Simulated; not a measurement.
# The cost of calculations on Si4H8F

Si4H8F (SMILES [SiH3][SiH]1[SiH2][F+][SiH2]1) has 13 atoms, and is taken here with a charge of +1 and with spin multiplicity 1. A run at the CCSD(T)/def2-SVP level (126 basis functions) finished in 15 s, on 2 threads of an Arm Neoverse V2. Every run below took under a minute.

Neighbour distances: Si–Si 2.36 to 2.37 Å, Si–F 1.83 Å, Si–H 1.48 Å. Single points, run with an electronic-structure code. Each run used 2 threads of an Arm Neoverse V2.

| Method | Basis | Energy (hartree) | Correlation energy (hartree) | HOMO–LUMO gap (eV) | Wall time | Notes |
| --- | --- | --- | --- | --- | --- | --- |
| PBE0 | def2-SVPD (183 functions) | −1261.37138 | – | 6.00 | 9.0 s | also forces |
| MP2 | def2-TZVPP (311 functions) | −1260.42838 | −0.72019 | – | 13 s | 21 frozen orbitals |
| CCSD(T) | def2-SVP (126 functions) | −1259.82515 | −0.65672 | – | 15 s | 21 frozen orbitals |

No ratio to PBE0/def2-SVPD is drawn for MP2/def2-TZVPP or CCSD(T)/def2-SVP, since the runs differ in settings.

The CCSD(T)/def2-SVP run was launched with `dft run input.yaml --threads 2 --pin off --max-ram 4350MiB --events-out events.jsonl --progress --plain --runs-dir runs`.

Times are wall-clock times, each measured once on a shared host, where other jobs can slow it. The program was a development build of December 2026, and later builds may differ in speed. Unless noted, its times include a search for a lower state from other starts. Results belong to these settings; their convergence is not shown here.
